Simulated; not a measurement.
# Ge23SiO48 at 2 levels of theory: results, times and hardware

The system is a periodic cell of composition Ge23SiO48. A run at the HSE06 level (72 atoms, 1×1×1 k mesh) took 6.7 min, on 7 threads of an Arm Neoverse V2. Every run below took under ten minutes.

Starting cell: 72 atoms, space group P1, edges of 9.977, 9.977 and 11.349 Å, angles of 90°, 90° and 120°, 13.59 Å³ per atom. Relaxation of the atoms and part of the cell, run with an electronic-structure code. Further output: populations. Settings: plane waves to 420 eV with PAW; a 1×1×1 shifted k mesh; no spin polarisation. PBEsol took 82 s on 7 threads of an Arm Neoverse V2. Result: relaxed volume 13.57 Å³/atom, gap 4.70 eV.

Another cell: 72 atoms, space group C2, edges of 9.967, 9.967 and 11.356 Å, angles of 90°, 90° and 120°, 13.57 Å³ per atom. Single point with forces, populations and analysis of states, run with an electronic-structure code. Settings: plane waves to 420 eV with PAW; a 1×1×1 k mesh; no spin polarisation. HSE06 took 6.7 min on 7 threads of an Arm Neoverse V2. Result: gap 5.36 eV, largest force 0.459 eV/Å.

The HSE06 run was launched with `dft run in.yaml --threads 7 --pin off --max-ram 13300MiB --runs-dir r --events-out ev --progress --plain`.

Each time is the wall time of a single run on a host shared with other jobs, which makes it rough. The program was a development build of December 2026, and later builds may differ in speed. Gaps are read on the k mesh, which can miss the band edges. The 1×1×1 mesh is coarse, and a denser one would cost more. The results hold for the settings shown, and need not be converged.
